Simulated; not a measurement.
# What PBE and PBE0 cost for PdAu3

PdAu3 has 4 atoms, and is taken here with a charge of −1 and with spin multiplicity 3, which need not be its ground state. A run at the PBE0-D4/def2-TZVPD level (169 basis functions) needed 25 s, on 4 threads of an Arm Neoverse V2. Every run below took under a minute.

Neighbour distances: Au–Au 2.64 Å, Pd–Au 2.65 to 2.72 Å. Single points, run with an electronic-structure code. Settings: def2-TZVPD (169 functions); unrestricted; no search from other starts; core potential. Hardware for each run: 4 threads of an Arm Neoverse V2.

| Method | Energy (hartree) | Wall time | Notes |
| --- | --- | --- | --- |
| PBE-D4 | −535.42920 | 6.0 s | started from an earlier run |
| r²SCAN-D4 | −535.49076 | 15 s | started from an earlier run |
| PBE0-D4 | −535.23513 | 25 s |  |

No ratio to PBE-D4 is drawn for r²SCAN-D4 or PBE0-D4, because of different settings or a start from an earlier run. The highest filled level lies above zero in at least one run, where the extra charge is then held only by the finite basis.

The PBE0-D4 run was launched with `dft run in.yaml --threads 4 --pin off --events-out ev --progress --plain --max-ram 3916MiB`.

Each time is the wall time of a single run on a shared host, where other jobs can slow it. The times of the program are those of a development build of December 2026. Results belong to these settings; their convergence is not shown here.
